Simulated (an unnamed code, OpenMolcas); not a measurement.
The cost of calculations on CH3BCl2O

CH3BCl2O (SMILES COB(Cl)Cl) has 8 atoms, and is taken here as neutral and with spin multiplicity 3, which need not be its ground state. A run at the CCSD(T)/def2-SVP level (93 basis functions) finished in 4.6 min in the unnamed code, on 1 thread of an Arm Neoverse V1.

Neighbour distances: B–Cl 1.75 to 1.76 Å, C–O 1.42 Å, B–O 1.33 Å, C–H 1.09 Å. Single points, run with the unnamed code. Settings: def2-SVP (93 functions); unrestricted. Hardware for each run: 1 thread of an Arm Neoverse V1.

Method   Energy (hartree)  Correlation energy (hartree)  Wall time  Notes
PBE      −1059.33506       –                             39 s
revPBE   −1059.66997       –                             35 s
r²SCAN   −1059.74487       –                             92 s
HF       −1057.63456       –                             40 s
B3LYP    −1059.90200       –                             55 s
BHLYP    −1059.77944       –                             40 s
ωB97M-V  −1059.75441       –                             4.4 min
B2PLYP   −1059.41650       –                             50 s       13 frozen orbitals
MP2      −1058.26443       −0.62987                      40 s       13 frozen orbitals
RPA@PBE  −1058.68131       −1.12406                      60 s       13 frozen orbitals
CCSD(T)  −1058.34953       −0.71497                      4.6 min    13 frozen orbitals

No ratio to PBE is drawn for the higher levels, because of different settings or searches for a lower state. MP2 gives 88 % of the correlation energy of CCSD(T). The T1 diagnostic reaches 0.053, so coupled cluster is less dependable here than usual.

The geometry is the same as above. Single points, computed with OpenMolcas 26.06. Settings: def2-SVP (93 functions); unrestricted. Each one ran with 1 thread of an Intel Xeon Platinum 8259CL (Cascade Lake).

Method  Energy (hartree)  Dipole (D)
PBE     −1059.33506       2.79
r²SCAN  −1059.74488       3.22
HF      −1057.63456       7.47
B3LYP   −1059.90200       2.82

The CCSD(T) run was launched with:
    dft run run.yaml --threads 1 --pin off --max-ram 3480MiB --events-out events.jsonl --progress --plain --runs-dir runs

Each time is the wall time of a single run on a host shared with other jobs, which makes it rough. The unnamed code was a development build of December 2026, and later builds may differ in speed. Unless noted, its times include a search for a lower state from other starts. Results belong to these settings; their convergence is not shown here.
